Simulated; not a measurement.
# The cost of calculations on ZrSi47O96

The system is a supercell of composition ZrSi47O96 with a charge of −1 per cell. A run at the HSE06 level (144 atoms, 1×1×1 k mesh) finished in 18 min, on 8 threads of an Arm Neoverse V1, building on an earlier run.

Cell: 144 atoms, edges of 11.362, 14.372 and 14.189 Å, angles of 90°, 90° and 108.4°, 15.27 Å³ per atom. Single points with forces, run with an electronic-structure code. Settings: a 1×1×1 k mesh; spin-polarised; total moment held. Each run used 8 threads of an Arm Neoverse V1.

| Method | Basis | Gap (eV) | Largest force (eV/Å) | Net moment (μB) | Wall time | Notes |
| --- | --- | --- | --- | --- | --- | --- |
| PBE | PAW (an earlier set), 420 eV | none | 0.030 | 1.00 | 27 s | started from an earlier run |
| r²SCAN | PAW (an earlier set), 500 eV | 0.04 | 0.423 | 1.00 | 2.1 min |  |
| HSE06 | PAW (an earlier set), 420 eV | 0.10 | 0.405 | 1.00 | 18 min | started from an earlier run; also populations, field gradients and analysis of states |

No ratio to PBE is drawn for r²SCAN or HSE06, since the runs differ in settings. At one k point in this cell, the results of HSE06 may be off.

The HSE06 run was launched with `dft run input.yaml --threads 8 --pin off --max-ram 19783MiB --backend cpu --events-out ev --progress --plain --runs-dir out`.

Each time is the wall time of a single run on a host shared with other jobs, which makes it rough. The program was a development build of December 2026, and later builds may differ in speed. With spin, its times can include a search for a lower state. Gaps lie between the cell's highest filled and lowest empty level on the k mesh. The 1×1×1 mesh is coarse, and a denser one would cost more. Results belong to these settings; their convergence is not shown here.
